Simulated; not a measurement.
# C6H5CuN2S at 3 levels of theory: results, times and hardware

C6H5CuN2S has 15 atoms, and is taken here with a charge of +1 and with spin multiplicity 2. A run at the PBE-QIDH/def2-TZVP level (360 basis functions) needed 1.7 min, on 4 threads of an Arm Neoverse V1, building on an earlier run. Every run below took under five minutes.

Neighbour distances include: Cu–N 1.79 to 1.86 Å, C–S 1.60 Å, C–N 1.19 to 1.35 Å, C–C 1.39 to 1.40 Å. Single points, computed with an electronic-structure code. Settings: def2-TZVP (360 functions); unrestricted; no search from other starts. Each run used 4 threads of an Arm Neoverse V1.

| Method | Energy (hartree) | Wall time | Notes |
| --- | --- | --- | --- |
| PBE-D4 | −2378.99462 | 38 s | started from an earlier run |
| PBE0-D4 | −2379.01872 | 89 s |  |
| PBE-QIDH | −2378.56445 | 1.7 min | 22 frozen orbitals; started from an earlier run |

No ratio to PBE-D4 is drawn for PBE0-D4 or PBE-QIDH, because of different settings or a start from an earlier run.

The PBE-QIDH run was launched with `dft run in.yaml --threads 4 --pin off --events-out ev --progress --plain --max-ram 4787MiB`.

Times are wall-clock times, each measured once on a shared host, where other jobs can slow it. The program was a development build of December 2026, and later builds may differ in speed. The results hold for the settings shown, and need not be converged.
